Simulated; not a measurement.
# CdI2 at 10 levels of theory: results, times and hardware

CdI2 has 3 atoms, and is taken here as neutral and with spin multiplicity 1. A run at the CCSD(T)/def2-TZVPP level (156 basis functions) needed 18 s, on 4 threads of an Intel Xeon at 2.6 GHz, building on an earlier run. Every run below took under a minute.

Neighbour distances: Cd–I 2.59 Å. Single points, computed with an electronic-structure code. Settings: no search from other starts; core potential; started from an earlier run. Each one ran with 4 threads of an Intel Xeon at 2.6 GHz.

| Method | Basis | Energy (hartree) | Correlation energy (hartree) | HOMO–LUMO gap (eV) | Dipole (D) | Wall time | Notes |
| --- | --- | --- | --- | --- | --- | --- | --- |
| PBE-D4 | def2-TZVP (140 functions) | −763.27972 | – | 3.47 | 0.02 | 0.95 s | also forces |
| r²SCAN-D4 | def2-TZVP (140 functions) | −763.59013 | – | 3.94 | – | 1.4 s |  |
| HF | def2-TZVP (140 functions) | −760.31998 | – | 10.75 | – | 1.0 s |  |
| B3LYP-D4 | def2-TZVP (140 functions) | −763.55117 | – | 4.83 | – | 1.2 s |  |
| PBE0-D4 | def2-TZVP (140 functions) | −763.32441 | – | 5.35 | – | 1.2 s |  |
| ωB97M-V | def2-TZVP (140 functions) | −763.20323 | – | 9.20 | – | 3.3 s |  |
| B2PLYP | def2-TZVP (140 functions) | −762.82052 | – | – | – | 2.4 s | 8 frozen orbitals |
| MP2 | def2-TZVP (140 functions) | −761.79927 | −1.47927 | – | – | 1.3 s | 8 frozen orbitals |
| RPA@PBE | def2-TZVP (140 functions) | −762.12763 | −1.85102 | – | – | 2.2 s | 8 frozen orbitals |
| CCSD(T) | def2-TZVPP (156 functions) | −761.95394 | −1.63307 | – | – | 18 s | 8 frozen orbitals |

No ratio to PBE-D4/def2-TZVP is drawn for the higher levels, since the runs differ in settings.

The CCSD(T)/def2-TZVPP run was launched with `dft run in.yaml --threads 4 --pin off --events-out ev --progress --plain --max-ram 3916MiB`.

Times are wall-clock times, each measured once on a shared host, where other jobs can slow it. The times of the program are those of a development build of December 2026. Results belong to these settings; their convergence is not shown here.
